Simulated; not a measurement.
BGeHClF: results and run times by method

BGeHClF (SMILES F[B]1[Cl+][GeH-]1) has 5 atoms, and is taken here as neutral and with spin multiplicity 1. A run at the r²SCAN-D4/def2-SVP level (83 basis functions) finished in 5.4 s, on 1 thread of an AMD EPYC (Zen 3). Every run below took under ten seconds.

Neighbour distances include: Ge–Cl 2.51 Å, B–Ge 2.05 Å, B–Cl 1.79 Å, B–F 1.31 Å. Single points, run with an electronic-structure code. Each run used 1 thread of an AMD EPYC (Zen 3).

Method     Basis                    Energy (hartree)  HOMO–LUMO gap (eV)  Wall time  Notes
r²SCAN-D4  def2-SVP (83 functions)  −2661.94238       3.62                5.4 s      no search from other starts
HF         STO-3G (38 functions)    −2629.34328       –                   1.6 s

No cost ratio is given, since the runs differ in settings.

The r²SCAN-D4/def2-SVP run was launched with:
    dft run input.yaml --threads 1 --pin off --max-ram 2610MiB --events-out events.jsonl --progress --plain --runs-dir runs

Times are wall-clock times, each measured once on a shared host, where other jobs can slow it. The program was a development build of December 2026, and later builds may differ in speed. Unless noted, its times include a search for a lower state from other starts. Results belong to these settings; their convergence is not shown here.
